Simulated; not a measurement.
# GeP24N39: results and run times by method

The system is a supercell of composition GeP24N39 with a charge of −1 per cell. A run at the r²SCAN level (64 atoms, 2×2×3 k mesh) needed 3.4 min, on 4 threads of an Arm Neoverse V1.

Starting cell: 64 atoms, edges of 9.999, 9.999 and 9.160 Å, angles of 110.7°, 110.7° and 71.4°, 12.21 Å³ per atom. Relaxation of the atoms, run with an electronic-structure code. Further output: populations and field gradients. Settings: plane waves to 420 eV with PAW; a 2×2×3 k mesh; no spin polarisation. PBE took 22 min on 4 threads of an Arm Neoverse V1. Result: gap 3.16 eV.

Cell: 64 atoms, edges of 9.999, 9.999 and 9.160 Å, angles of 110.7°, 110.7° and 71.4°, 12.21 Å³ per atom. Its atoms' positions may differ from those above. Single point with forces, stress, populations, fields on a grid and field gradients, run with an electronic-structure code. Settings: plane waves to 500 eV with PAW; a 2×2×3 k mesh; no spin polarisation. r²SCAN took 3.4 min on 4 threads of an Arm Neoverse V1. Result: gap 3.55 eV, largest force 0.498 eV/Å.

The r²SCAN run was launched with `dft run input.yaml --threads 4 --pin off --max-ram 8192MiB --backend cpu --events-out ev --progress --plain --runs-dir out`.

Each time is the wall time of a single run on a shared host, where other jobs can slow it. The program was a development build of December 2026, and later builds may differ in speed. Gaps lie between the cell's highest filled and lowest empty level on the k mesh. The results hold for the settings shown, and need not be converged.
